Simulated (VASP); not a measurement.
# Ti12H2O: results and run times by method

The system is a slab of composition Ti12H2O. A run at the r²SCAN-D3(BJ) level (15 atoms, 3×3×1 k mesh) needed 56 min in VASP, with 1 MPI rank on an AMD EPYC (Zen 5).

Cell: 15 atoms, edges of 5.900, 5.900 and 16.685 Å, angles of 90°, 90° and 60°. Single point with forces and stress, run with VASP 6.6.1. Settings: plane waves to 520 eV with PAW (H, O, Ti_sv); a 5×5×1 k mesh; no spin polarisation. PBE took 67 min with 1 MPI rank on an Intel Xeon Platinum 8259CL (Cascade Lake). Result: no gap, largest force 0.193 eV/Å.

Another structure of this composition: 15 atoms, edges of 5.900, 5.900 and 18.685 Å, angles of 90°, 90° and 60°. Single point with forces, stress and fields on a grid, computed with VASP 6.6.1. Settings: plane waves to 580 eV with PAW (H, O, Ti_sv); a 3×3×1 k mesh; no spin polarisation. r²SCAN-D3(BJ) took 56 min with 1 MPI rank on an AMD EPYC (Zen 5). Result: no gap, largest force 0.500 eV/Å.

The time of r²SCAN-D3(BJ) includes a first step with PBE, which took 15 min.

Each step of the r²SCAN-D3(BJ) run was launched with `mpirun -np 1 vasp_std > vasp.out`.

Each time is the wall time of a single run on a host shared with other jobs, which makes it rough. Results belong to these settings; their convergence is not shown here.
